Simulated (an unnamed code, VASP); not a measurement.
# How long does r²SCAN take for Si16F?

The system is a supercell of composition Si16F. A relaxation of the atoms at the r²SCAN level (17 atoms, 2×2×2 k mesh) needed 5.7 min in the unnamed code, on 4 threads of an Arm Neoverse V2.

Starting cell: 17 atoms, edges of 7.679 Å, angles of 60°, 18.84 Å³ per atom. Relaxation of the atoms, run with the unnamed code. Settings: plane waves to 500 eV with PAW (an earlier set); a 2×2×2 k mesh; spin-polarised. r²SCAN took 5.7 min on 4 threads of an Arm Neoverse V2. Result: no gap.

Starting cell: 17 atoms, edges of 7.679 Å, angles of 60°, 18.84 Å³ per atom. Its atoms' positions may differ from those above. Relaxation of the atoms, computed with VASP 6.6.1. Further output: populations. Settings: plane waves to 520 eV with PAW (F, Si); a 2×2×2 k mesh; spin-polarised; PBE-D3(BJ). Result: no gap.

The r²SCAN run was launched with `dft run input.yaml --threads 4 --pin off --max-ram 10240MiB --backend cpu --events-out ev --progress --plain --runs-dir out`.

Times are wall-clock times, each measured once on a host shared with other jobs, which makes it rough. The times of the unnamed code are those of a development build of December 2026. The 2×2×2 mesh is coarse, and a denser one would cost more. Some runs may not have reached the lowest state. The results hold for the settings shown, and need not be converged.
